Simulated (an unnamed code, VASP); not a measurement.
# Na: results and run times by method

The system is a periodic cell of composition Na. A run at the HSE06 level (1 atom, 1×1×1 k mesh) took 15 min in VASP, with 1 MPI rank on an Intel Xeon.

Cell: 1 atom, edges of 14.000, 14.400 and 14.800 Å, angles of 90°. Single points with populations, computed with VASP 6.6.1. Settings: a 1×1×1 k mesh; spin-polarised; symmetry off. Each one ran with 1 MPI rank on an Intel Xeon.

| Method | Basis | Gap (eV) | Net moment (μB) | Wall time | Notes |
| --- | --- | --- | --- | --- | --- |
| PBE | PAW (Na_pv), 400 eV | 1.67 | 1.00 | 4.7 min |  |
| r²SCAN | PAW (Na_pv), 440 eV | 1.41 | 1.00 | 11 min | also fields on a grid |
| HSE06 | PAW (Na_pv), 400 eV | 2.03 | 1.00 | 15 min |  |
| PBE0 | PAW (Na_pv), 400 eV | 2.69 | 1.00 | 14 min |  |

On like hardware and at like settings, PBE0 took about 3.0 times as long as PBE. No ratio to PBE is drawn for r²SCAN, since the runs differ in settings. From PBE to HSE06 the gap goes from 1.67 to 2.03 eV. The times of r²SCAN, HSE06 and PBE0 include a first step with PBE, which took 4.1 min, 4.8 min and 4.7 min.

The cell is the same as above. Single points, run with the unnamed code. Settings: a 1×1×1 k mesh; spin-polarised; symmetry off.

| Method | Basis | Gap (eV) | Net moment (μB) |
| --- | --- | --- | --- |
| PBE | PAW (another set), 420 eV | 1.62 | 1.00 |
| r²SCAN | PAW (another set), 500 eV | 1.28 | 1.00 |
| r²SCANh | PAW (another set), 500 eV | 1.54 | 1.00 |

No ratio to PBE is drawn for r²SCAN or r²SCANh, since the runs differ in hardware and settings.

Each step of the HSE06 run was launched with `mpirun -np 1 vasp_gam > vasp.out`.

Times are wall-clock times, each measured once on a shared host, where other jobs can slow it. The unnamed code was a development build of December 2026. Gaps lie between the cell's highest filled and lowest empty level on the k mesh. Results belong to these settings; their convergence is not shown here.
